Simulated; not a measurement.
# The cost of calculations on CH5AlFSi

CH5AlFSi (SMILES [F][AlH][CH2][SiH2]) has 9 atoms, and is taken here as neutral and with spin multiplicity 2. A run at the r²SCAN-D4/def2-SVP level (89 basis functions) finished in 2.9 s, on 2 threads of an Arm Neoverse V2. Every run below took under ten seconds.

Neighbour distances include: Al–F 1.65 Å, Si–C 1.91 Å, Al–C 1.98 Å, Si–H 1.46 to 1.47 Å. Single points, computed with an electronic-structure code. Settings: unrestricted. Each run used 2 threads of an Arm Neoverse V2.

| Method | Basis | Energy (hartree) | Wall time | Notes |
| --- | --- | --- | --- | --- |
| r²SCAN-D4 | def2-SVP (89 functions) | −672.50652 | 2.9 s | no search from other starts |
| HF | STO-3G (33 functions) | −662.97183 | 0.16 s |  |

No ratio is drawn from the two times, since the runs differ in settings.

The r²SCAN-D4/def2-SVP run was launched with `dft run input.yaml --threads 2 --pin off --max-ram 4350MiB --events-out events.jsonl --progress --plain --runs-dir runs`.

Times are wall-clock times, each measured once on a shared host, where other jobs can slow it. The program was a development build of December 2026, and later builds may differ in speed. Unless noted, its times include a search for a lower state from other starts. The results hold for the settings shown, and need not be converged.
